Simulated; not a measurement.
How long does r²SCAN take for GeSi3H?

GeSi3H (SMILES [Si]1[SiH]2[Si]=[Ge]12) has 5 atoms, and is taken here as neutral and with spin multiplicity 2. A run at the r²SCAN-D4/def2-SVP level (91 basis functions) took 8.1 s, on 2 threads of an AMD EPYC 7R43 (Zen 3). Every run below took under ten seconds.

Neighbour distances: Ge–Si 2.45 to 2.54 Å, Si–Si 2.29 Å, Si–H 1.51 Å. Single points, run with an electronic-structure code. Settings: unrestricted. Each one ran with 2 threads of an AMD EPYC 7R43 (Zen 3).

Method     Basis                    Energy (hartree)  Wall time  Notes
r²SCAN-D4  def2-SVP (91 functions)  −2945.38539       8.1 s      no search from other starts
HF         STO-3G (46 functions)    −2908.96721       4.5 s

No cost ratio is given, since the runs differ in settings. ⟨S²⟩ of the unrestricted determinant reaches 0.97, against 0.75 for a pure spin state.

The r²SCAN-D4/def2-SVP run was launched with:
    dft run input.yaml --threads 2 --pin off --max-ram 4350MiB --events-out events.jsonl --progress --plain --runs-dir runs

Each time is the wall time of a single run on a host shared with other jobs, which makes it rough. The program was a development build of December 2026, and later builds may differ in speed. Unless noted, its times include a search for a lower state from other starts. The results hold for the settings shown, and need not be converged.
